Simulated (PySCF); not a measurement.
# How long does ωB97X-D take for C13H24O?

C13H24O (SMILES CCC=C(C)CC(C)(C)CC(=O)CC) has 38 atoms, and is taken here as neutral and with spin multiplicity 1. An NMR calculation at the ωB97X-D/6-31G* level (244 basis functions) finished in 2.0 min in PySCF, on 1 thread of an Arm Neoverse V1.

Neighbour distances: C–O 1.20 Å, C–C 1.33 to 1.55 Å, C–H 1.08 to 1.10 Å. NMR calculations, computed with PySCF 2.14.0 (with in-house routines). Settings: 6-31G* (244 functions); density fitting. Each one ran with 1 thread of an Arm Neoverse V1.
- revPBE: 2.4 min; mean C shielding 134.4 ppm, mean H shielding 30.63 ppm, HOMO–LUMO gap 3.98 eV
- ωB97X-D: 2.0 min; mean C shielding 138.4 ppm, mean H shielding 30.73 ppm, HOMO–LUMO gap 10.06 eV

On like hardware and at like settings, ωB97X-D took about 0.83 times as long as revPBE. A ratio under one can come from fewer iterations or a quieter host.

Times are wall-clock times, each measured once on a shared host, where other jobs can slow it. The results hold for the settings shown, and need not be converged.
